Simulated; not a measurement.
# How long does CCSD(T) take for C5H7CuN2?

C5H7CuN2 has 15 atoms, and is taken here as neutral and with spin multiplicity 1. A run at the CCSD(T)/def2-SVP level (164 basis functions) needed 16 s, on one NVIDIA H100 GPU and 2 threads of an AMD EPYC 7R13 (Zen 3), building on an earlier run.

Neighbour distances include: Cu–N 1.83 to 1.92 Å, C–N 1.35 Å, C–C 1.39 to 1.40 Å, N–H 1.02 Å. Single points, computed with an electronic-structure code. Settings: no search from other starts; started from an earlier run.

| Method | Basis | Energy (hartree) | Correlation energy (hartree) | HOMO–LUMO gap (eV) | Wall time | Hardware | Notes |
| --- | --- | --- | --- | --- | --- | --- | --- |
| PBE-D4 | def2-TZVP (304 functions) | −1944.30932 | – | 1.23 | 12 s | 1 × NVIDIA H100 + 2 threads, AMD EPYC 7R13 (Zen 3) |  |
| r²SCAN-D4 | def2-TZVP (304 functions) | −1944.73265 | – | 1.43 | 12 s | 1 × NVIDIA H100 + 2 threads, AMD EPYC 7R13 (Zen 3) |  |
| HF | def2-TZVP (304 functions) | −1941.34801 | – | 9.18 | 13 s | 1 × NVIDIA H100 + 2 threads, AMD EPYC 7R13 (Zen 3) |  |
| HSE06-D4 | def2-TZVP (304 functions) | −1944.29119 | – | 2.10 | 11 s | 1 × NVIDIA H100 + 2 threads, AMD EPYC 7R13 (Zen 3) |  |
| PBE0-D4 | def2-SVP (164 functions) | −1943.73529 | – | 2.57 | 6.5 s | 2 threads, AMD EPYC 7R13 (Zen 3) |  |
| r²SCANh-D4 | def2-TZVP (304 functions) | −1944.68969 | – | 2.04 | 15 s | 1 × NVIDIA H100 + 2 threads, AMD EPYC 7R13 (Zen 3) |  |
| MP2 | def2-TZVP (304 functions) | −1943.00936 | −1.66134 | – | 16 s | 1 × NVIDIA H100 + 2 threads, AMD EPYC 7R13 (Zen 3) | 16 frozen orbitals |
| RPA@PBE | def2-TZVP (304 functions) | −1943.66617 | −2.44362 | – | 18 s | 1 × NVIDIA H100 + 2 threads, AMD EPYC 7R13 (Zen 3) | 16 frozen orbitals |
| CCSD(T) | def2-SVP (164 functions) | −1942.16726 | −1.38703 | – | 16 s | 1 × NVIDIA H100 + 2 threads, AMD EPYC 7R13 (Zen 3) | 16 frozen orbitals |

No ratio to PBE-D4/def2-TZVP is drawn for the higher levels, because of different hardware or settings or a start from an earlier run. A busy host probably lengthened several of these runs.

The CCSD(T)/def2-SVP run was launched with `dft run in.yaml --threads 2 --pin off --events-out ev --progress --plain --max-ram 32768MiB --backend cuda --devices 0, --max-vram 18GiB`.

Each time is the wall time of a single run on a host shared with other jobs, which makes it rough. Other jobs may have used the GPU too. The times of the program are those of a development build of December 2026. The results hold for the settings shown, and need not be converged.
